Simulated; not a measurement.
# Timings for C4H11Sb: HF and r²SCAN

C4H11Sb (SMILES CC[CH](C)[SbH2]) has 16 atoms, and is taken here as neutral and with spin multiplicity 1. A run at the r²SCAN-D4/def2-SVP level (137 basis functions) finished in 3.0 s, on 2 threads of an Arm Neoverse V2.

Neighbour distances: C–Sb 2.20 Å, C–C 1.52 Å, Sb–H 1.70 Å, C–H 1.09 Å. Single points, run with an electronic-structure code. Hardware for each run: 2 threads of an Arm Neoverse V2.

| Method | Basis | Energy (hartree) | Wall time | Notes |
| --- | --- | --- | --- | --- |
| r²SCAN-D4 | def2-SVP (137 functions) | −399.14521 | 3.0 s | no search from other starts; core potential |
| HF | STO-3G (58 functions) | −6407.39557 | 0.48 s |  |

No ratio is drawn from the two times, since the runs differ in settings.

The r²SCAN-D4/def2-SVP run was launched with `dft run input.yaml --threads 2 --pin off --max-ram 4350MiB --events-out events.jsonl --progress --plain --runs-dir runs`.

Each time is the wall time of a single run on a shared host, where other jobs can slow it. The times of the program are those of a development build of December 2026. Unless noted, its times include a search for a lower state from other starts. The results hold for the settings shown, and need not be converged.
